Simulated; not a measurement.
# Timings for La36HO53: PBE and r²SCAN

The system is a supercell of composition La36HO53. A run at the r²SCAN level (90 atoms, 1×1×1 k mesh) finished in 81 s, on 8 threads of an Arm Neoverse V2. Every run below took under ten minutes.

Cell: 90 atoms, edges of 11.822, 11.822 and 12.376 Å, angles of 90°, 90° and 120°, 16.64 Å³ per atom. Single points with forces, computed with an electronic-structure code. Settings: spin-polarised; total moment held. Hardware for each run: 8 threads of an Arm Neoverse V2.

| Method | Basis | k mesh | Gap (eV) | Largest force (eV/Å) | Net moment (μB) | Wall time | Notes |
| --- | --- | --- | --- | --- | --- | --- | --- |
| PBE | PAW (an earlier set), 420 eV | 2×2×2 shifted | 0.29 | 0.122 | 1.00 | 7.3 min | started from an earlier run; also populations, field gradients and analysis of states |
| r²SCAN | PAW (an earlier set), 500 eV | 1×1×1 | 0.38 | 0.081 | 1.00 | 81 s |  |

No cost ratio is given, since the runs differ in settings.

The r²SCAN run was launched with `dft run input.yaml --threads 8 --pin off --max-ram 19783MiB --backend cpu --events-out ev --progress --plain --runs-dir out`.

Each time is the wall time of a single run on a shared host, where other jobs can slow it. The times of the program are those of a development build of December 2026. With spin, its times can include a search for a lower state. Gaps lie between the cell's highest filled and lowest empty level on the k mesh. The results hold for the settings shown, and need not be converged.
